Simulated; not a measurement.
# GeH3S: results and run times by method

GeH3S has 5 atoms, and is taken here with a charge of −1 and with spin multiplicity 1. A run at the CCSD(T)/def2-TZVPPD level (156 basis functions) needed 45 s, on 2 threads of an Intel Xeon at 2.5 GHz. Every run below took under a minute.

Neighbour distances: Ge–S 2.39 Å, Ge–H 1.61 Å, S–H 1.34 Å. Single points, computed with an electronic-structure code. Settings: def2-TZVPPD (156 functions). Each run used 2 threads of an Intel Xeon at 2.5 GHz.

| Method | Energy (hartree) | Correlation energy (hartree) | HOMO–LUMO gap (eV) | Wall time | Notes |
| --- | --- | --- | --- | --- | --- |
| PBE-D4 | −2476.57507 | – | – | 4.0 s |  |
| r²SCAN-D4 | −2477.02388 | – | – | 8.1 s |  |
| B3LYP-D4 | −2477.14119 | – | – | 7.0 s |  |
| PBE0-D4 | −2476.66030 | – | 4.44 | 6.6 s |  |
| ωB97M-V | −2476.91326 | – | – | 16 s |  |
| CCSD(T) | −2475.18747 | −0.50390 | – | 45 s | 14 frozen orbitals |

With matching settings and hardware, r²SCAN-D4 took about 2.0 times as long as PBE-D4, ωB97M-V about 4.0 times and CCSD(T) about 11 times.

The CCSD(T) run was launched with `dft run in.yaml --threads 2 --pin off --events-out ev --progress --plain --max-ram 4352MiB`.

Each time is the wall time of a single run on a shared host, where other jobs can slow it. The program was a development build of December 2026, and later builds may differ in speed. Unless noted, its times include a search for a lower state from other starts. The results hold for the settings shown, and need not be converged.
